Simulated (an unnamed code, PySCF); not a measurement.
# What CCSD(T) cost for C7H14O

C7H14O (SMILES CCCCCCC=O) has 22 atoms, and is taken here as neutral and with spin multiplicity 1. A run at the CCSD(T)/def2-TZVPP level (444 basis functions) finished in 32 s in the unnamed code, on one NVIDIA H100 GPU and 2 threads of an AMD EPYC 7R13 (Zen 3).

Neighbour distances: C–O 1.20 Å, C–C 1.50 to 1.53 Å, C–H 1.09 to 1.11 Å. Single points, computed with the unnamed code. Hardware for each run: one NVIDIA H100 GPU and 2 threads of an AMD EPYC 7R13 (Zen 3).

| Method | Basis | Energy (hartree) | Correlation energy (hartree) | HOMO–LUMO gap (eV) | Dipole (D) | Wall time | Notes |
| --- | --- | --- | --- | --- | --- | --- | --- |
| LDA | def2-TZVPP (444 functions) | −347.38100 | – | 3.73 | – | 2.4 s |  |
| revPBE-D4 | def2-TZVPP (444 functions) | −350.47092 | – | 3.93 | – | 3.2 s |  |
| B97M-V | def2-TZVPP (444 functions) | −350.51683 | – | 4.72 | – | 6.5 s |  |
| r²SCAN-D4 | def2-TZVPP (444 functions) | −350.32085 | – | 4.43 | 2.78 | 4.2 s | also forces |
| HSE06-D4 | def2-TZVPP (444 functions) | −350.09893 | – | 5.87 | – | 4.4 s |  |
| PBE0-D4 | def2-TZVPP (444 functions) | −350.12085 | – | 6.67 | – | 4.2 s |  |
| r²SCAN0-D4 | def2-TZVPP (444 functions) | −350.28859 | – | 7.03 | – | 4.3 s |  |
| PBE-QIDH | def2-TZVPP (444 functions) | −350.06057 | – | – | – | 3.6 s | 8 frozen orbitals |
| MP2 | def2-QZVPP (876 functions) | −349.76830 | −1.52990 | – | – | 14 s | 8 frozen orbitals |
| RPA@PBE | def2-TZVPP (444 functions) | −350.51360 | −2.37051 | – | – | 3.4 s | 8 frozen orbitals |
| CCSD(T) | def2-TZVPP (444 functions) | −349.79128 | −1.56906 | – | – | 32 s | 8 frozen orbitals |

No ratio to LDA/def2-TZVPP is drawn for the higher levels, because of different settings or a GPU on a shared host.

Neighbour distances: C–O 1.20 Å, C–C 1.50 to 1.53 Å, C–H 1.09 to 1.11 Å. Single points, run with PySCF 2.14.0. Settings: def2-SVP (182 functions). Each one ran with 1 thread of an Intel Xeon at 2.7 GHz.

| Method | Energy (hartree) | HOMO–LUMO gap (eV) | Dipole (D) |
| --- | --- | --- | --- |
| PBE | −349.66580 | 3.88 | 2.43 |
| r²SCAN | −349.91884 | 4.46 | 2.60 |
| B3LYP | −350.14082 | 6.23 | 2.56 |

The CCSD(T)/def2-TZVPP run was launched with `dft run in.yaml --threads 2 --pin off --events-out ev --progress --plain --max-ram 22528MiB --backend cuda --devices 0, --max-vram 18GiB`.

Each time is the wall time of a single run on a host shared with other jobs, which makes it rough. Other jobs may have used the GPU too. The times of the unnamed code are those of a development build of December 2026. Unless noted, its times include a search for a lower state from other starts. Results belong to these settings; their convergence is not shown here.
